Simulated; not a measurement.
# What PBEsol and HSE06 cost for Sr31O33

The system is a supercell of composition Sr31O33 with a charge of +1 per cell. A run at the HSE06 level (64 atoms, 1×1×1 shifted k mesh) finished in 2.0 min, on one NVIDIA GB300 GPU and 8 threads of an Arm Neoverse V2.

Cell: 64 atoms, edges of 10.245 Å, angles of 90°, 16.80 Å³ per atom. Single point with forces, populations and analysis of states, run with an electronic-structure code. Settings: plane waves to 420 eV with PAW; a 1×1×1 shifted k mesh; spin-polarised; symmetry off. HSE06 took 2.0 min on one NVIDIA GB300 GPU and 8 threads of an Arm Neoverse V2. Result: gap 0.61 eV, largest force 1.819 eV/Å, net moment 3.00 μB.

At one k point in this cell, the results of HSE06 may be off. The forces show that the atoms are well away from equilibrium.

Starting cell: 64 atoms, edges of 10.245 Å, angles of 90°, 16.80 Å³ per atom. Its atoms' positions may differ from those above. Relaxation of the atoms, run with an electronic-structure code. Further output: populations. Settings: plane waves to 420 eV with PAW; a 1×1×1 shifted k mesh; spin-polarised; symmetry off. PBEsol took 32 s on one NVIDIA GB300 GPU and 8 threads of an Arm Neoverse V2. Result: gap 0.02 eV, net moment 3.00 μB.

The HSE06 run was launched with `dft run in.yaml --threads 8 --pin off --max-ram 118750MiB --runs-dir r --events-out ev --progress --plain --backend cuda --devices 0,`.

Times are wall-clock times, each measured once on a host shared with other jobs, which makes it rough. Other jobs may have used the GPU too. The times of the program are those of a development build of December 2026. With spin, its times can include a search for a lower state. Gaps lie between the cell's highest filled and lowest empty level on the k mesh. Some runs may not have reached the lowest state. The results hold for the settings shown, and need not be converged.
